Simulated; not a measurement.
CuF4 at 10 levels of theory: results, times and hardware

CuF4 has 5 atoms, and is taken here with a charge of −1 and with spin multiplicity 1. A run at the CCSD(T)/def2-TZVPD level (208 basis functions) took 23 s, on 4 threads of an Arm Neoverse V1, building on an earlier run. Every run below took under a minute.

Neighbour distances: Cu–F 1.77 Å. Single points, run with an electronic-structure code. Settings: no search from other starts. Each one ran with 4 threads of an Arm Neoverse V1.

Method      Basis                       Energy (hartree)  Correlation energy (hartree)  HOMO–LUMO gap (eV)  Wall time  Notes
BLYP-D4     def2-TZVPD (208 functions)  −2040.29241       –                             1.76                2.1 s      started from an earlier run
PBE-D4      def2-TZVPD (208 functions)  −2039.59337       –                             1.71                2.1 s      started from an earlier run; also forces
r²SCAN-D4   def2-TZVPD (208 functions)  −2040.03663       –                             2.12                3.5 s      started from an earlier run
HF          def2-TZVPD (208 functions)  −2036.89960       –                             15.37               4.3 s      started from an earlier run
HSE06-D4    pcseg-2 (176 functions)     −2039.56297       –                             –                   2.2 s
PBE0-D4     def2-TZVPD (208 functions)  −2039.55029       –                             4.66                2.8 s      started from an earlier run
r²SCANh-D4  def2-TZVPD (208 functions)  −2039.97829       –                             3.26                4.3 s      started from an earlier run
PBE-QIDH    def2-TZVPD (208 functions)  −2039.20139       –                             –                   5.0 s      13 frozen orbitals; started from an earlier run
RPA@PBE     def2-TZVPD (208 functions)  −2038.91365       −2.16752                      –                   4.4 s      13 frozen orbitals; started from an earlier run
CCSD(T)     def2-TZVPD (208 functions)  −2038.39079       −1.49118                      –                   23 s       13 frozen orbitals; started from an earlier run

No ratio to PBE-D4/def2-TZVPD is drawn for the higher levels, since the runs differ in settings.

The CCSD(T)/def2-TZVPD run was launched with:
    dft run in.yaml --threads 4 --pin off --events-out ev --progress --plain --max-ram 3916MiB

Each time is the wall time of a single run on a host shared with other jobs, which makes it rough. The program was a development build of December 2026, and later builds may differ in speed. The results hold for the settings shown, and need not be converged.
